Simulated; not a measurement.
# C2H8BClO at 2 levels of theory: results, times and hardware

C2H8BClO (SMILES C[B-](C)([OH2+])Cl) has 13 atoms, and is taken here as neutral and with spin multiplicity 3, which need not be its ground state. A run at the PBE0/def2-SVPD level (174 basis functions) took 16 s, on 2 threads of an Arm Neoverse V1. Every run below took under a minute.

Neighbour distances include: B–Cl 1.88 Å, B–O 1.71 Å, B–C 1.59 Å, O–H 0.97 Å. Single point, computed with an electronic-structure code. Settings: def2-SVPD (174 functions); unrestricted. PBE0 took 16 s on 2 threads of an Arm Neoverse V1. Result: energy −640.51196 hartree.

Another geometry was used too. Neighbour distances include: B–Cl 1.87 Å, B–O 1.68 Å, B–C 1.60 Å, O–H 0.97 Å. Single point, run with an electronic-structure code. Settings: def2-SVP (114 functions); unrestricted; no search from other starts. r²SCAN-D4 took 4.5 s on 2 threads of an Arm Neoverse V1. Result: energy −640.70501 hartree.

The PBE0/def2-SVPD run was launched with `dft run input.yaml --threads 2 --pin off --max-ram 5220MiB --events-out events.jsonl --progress --plain --runs-dir runs`.

Each time is the wall time of a single run on a shared host, where other jobs can slow it. The program was a development build of December 2026, and later builds may differ in speed. Unless noted, its times include a search for a lower state from other starts. The results hold for the settings shown, and need not be converged.
